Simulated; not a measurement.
# What PBE and r²SCAN cost for Te

The system is a periodic cell of composition Te. A run at the r²SCAN level (1 atom, 16×16×18 k mesh) took 1.7 min, on 1 thread of an Intel Xeon at 2.5 GHz (Skylake/Cascade Lake). Every run below took under five minutes.

Cell: 1 atom, edges of 3.214, 3.214 and 3.174 Å, angles of 90°, 32.78 Å³ per atom. Single points with forces, stress, bands on a path, DOS, Bader charges and populations, run with an electronic-structure code. Settings: a 16×16×18 k mesh; no spin polarisation. Each run used 1 thread of an Intel Xeon at 2.5 GHz (Skylake/Cascade Lake).
- LDA (plane waves to 420 eV with PAW; also fields on a grid): 62 s; no gap, pressure −3.4 GPa
- PBE (plane waves to 420 eV with PAW): 50 s; no gap, pressure 0.0 GPa
- r²SCAN (plane waves to 500 eV with PAW; also fields on a grid): 1.7 min; no gap, pressure −0.6 GPa

No ratio to PBE is drawn for r²SCAN, since the runs differ in settings.

The r²SCAN run was launched with `dft run input.yaml --threads 1 --pin off --max-ram 2560MiB --backend cpu --events-out ev --progress --plain --runs-dir out`.

Each time is the wall time of a single run on a host shared with other jobs, which makes it rough. The times of the program are those of a development build of December 2026. Results belong to these settings; their convergence is not shown here.
